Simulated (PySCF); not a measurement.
# Timings for C7H11N: BP86 and PBE0

C7H11N (SMILES C=CC1C=CCCN1) has 19 atoms, and is taken here as neutral and with spin multiplicity 1. An NMR calculation at the PBE0/pcSseg-1 level (191 basis functions) needed 42 s in PySCF, on 1 thread of an Arm Neoverse N1. Every run below took under five minutes.

Neighbour distances: C–N 1.45 Å, C–C 1.32 to 1.53 Å, N–H 1.01 Å, C–H 1.08 to 1.11 Å. NMR calculations, run with PySCF 2.14.0 (with in-house routines). Settings: pcSseg-1 (191 functions); density fitting. Hardware for each run: 1 thread of an Arm Neoverse N1.

| Method | Mean C shielding (ppm) | Mean H shielding (ppm) | HOMO–LUMO gap (eV) | Wall time |
| --- | --- | --- | --- | --- |
| BP86 | 83.9 | 27.62 | 4.16 | 61 s |
| PBE0 | 88.6 | 27.69 | 6.57 | 42 s |

With matching settings and hardware, PBE0 took about 0.68 times as long as BP86. A ratio under one can come from fewer iterations or a quieter host.

Times are wall-clock times, each measured once on a host shared with other jobs, which makes it rough. Results belong to these settings; their convergence is not shown here.
